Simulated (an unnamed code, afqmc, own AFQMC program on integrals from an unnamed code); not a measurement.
# NH2Br at 14 levels of theory: results, times and hardware

NH2Br has 4 atoms, and is taken here as neutral and with spin multiplicity 3, which need not be its ground state. A run at the CCSDT(Q)/cc-pVTZ level (101 basis functions) took 51 s in the unnamed code, on one NVIDIA H100 GPU and 2 threads of an AMD EPYC 7R13 (Zen 3).

Neighbour distances: Br–H 1.58 Å, N–H 1.04 to 1.26 Å. The geometry need not be a minimum. Single points, run with the unnamed code.

| Method | Basis | Energy (hartree) | Correlation energy (hartree) | Wall time | Hardware | Notes |
| --- | --- | --- | --- | --- | --- | --- |
| PBE | cc-pVTZ (101 functions) | −2629.59765 | – | 6.0 s | 1 × NVIDIA H100 + 2 threads, AMD EPYC 7R13 (Zen 3) | unrestricted |
| B97M-V | cc-pVTZ (101 functions) | −2629.57254 | – | 11 s | 1 × NVIDIA H100 + 2 threads, AMD EPYC 7R13 (Zen 3) | unrestricted |
| r²SCAN | cc-pVTZ (101 functions) | −2630.00793 | – | 9.0 s | 1 × NVIDIA H100 + 2 threads, AMD EPYC 7R13 (Zen 3) | unrestricted |
| HF | cc-pVTZ (101 functions) | −2627.99923 | – | 2.8 s | 1 thread, AMD EPYC 7R13 (Zen 3) | unrestricted |
| B3LYP | cc-pVTZ (101 functions) | −2630.08297 | – | 6.0 s | 1 × NVIDIA H100 + 2 threads, AMD EPYC 7R13 (Zen 3) | unrestricted |
| PBE0 | cc-pVTZ (101 functions) | −2629.68632 | – | 6.0 s | 1 × NVIDIA H100 + 2 threads, AMD EPYC 7R13 (Zen 3) | unrestricted |
| ωB97M-V | cc-pVTZ (101 functions) | −2629.87129 | – | 9.0 s | 1 × NVIDIA H100 + 2 threads, AMD EPYC 7R13 (Zen 3) | unrestricted |
| B2PLYP | cc-pVTZ (101 functions) | −2629.58313 | – | 6.0 s | 1 × NVIDIA H100 + 2 threads, AMD EPYC 7R13 (Zen 3) | 15 frozen orbitals; unrestricted |
| MP2 | cc-pVDZ (51 functions) | −2652.83851 | −0.24673 | 1.9 s | 1 thread, Arm Neoverse V2 | 15 frozen orbitals; unrestricted; scalar-relativistic |
| RPA@PBE | cc-pVTZ (101 functions) | −2628.56349 | −0.60268 | 11 s | 1 × NVIDIA H100 + 2 threads, AMD EPYC 7R13 (Zen 3) | 15 frozen orbitals; unrestricted |
| SC-NEVPT2(4,4) | cc-pVDZ (51 functions) | −2628.15849 | – | 5.5 s | 1 thread, Arm Neoverse V2 | frozen core; restricted open-shell |
| CCSD(T) | cc-pVTZ (101 functions) | −2628.38006 | −0.38080 | 13 s | 1 × NVIDIA H100 + 2 threads, AMD EPYC 7R13 (Zen 3) | 15 frozen orbitals; unrestricted |
| CCSD(T) | def2-QZVPP (206 functions) | −2628.41749 | −0.41095 | 21 s | 1 × NVIDIA H100 + 1 thread, AMD EPYC 7R13 (Zen 3) | 15 frozen orbitals; unrestricted |
| CCSDT(Q) | cc-pVTZ (101 functions) | −2628.38193 | −0.38267 | 51 s | 1 × NVIDIA H100 + 2 threads, AMD EPYC 7R13 (Zen 3) | 15 frozen orbitals; unrestricted |

No ratio to PBE/cc-pVTZ is drawn for the higher levels, because of different hardware or settings or searches for a lower state. CCSDT(Q)/cc-pVTZ lies 1.87 millihartree below CCSD(T)/cc-pVTZ. A busy host probably lengthened several of these runs.

The geometry is the same as above. Single point, run with afqmc (an in-house AFQMC program). Settings: cc-pVTZ (101 functions); unrestricted; 14 correlated electrons; integrals made beforehand. AFQMC/HF (phaseless, with the HF trial state; statistical error 1.08 millihartree) result: energy −2628.38122 hartree.

The CCSDT(Q)/cc-pVTZ run was launched with `dft run in.yaml --threads 2 --pin off --events-out ev --progress --plain --max-ram 24576MiB --backend cuda --devices 0, --max-vram 18GiB`.

Times are wall-clock times, each measured once on a shared host, where other jobs can slow it. Other jobs may have used the GPU too. The unnamed code was a development build of December 2026, and later builds may differ in speed. Unless noted, its times include a search for a lower state from other starts. Results belong to these settings; their convergence is not shown here.
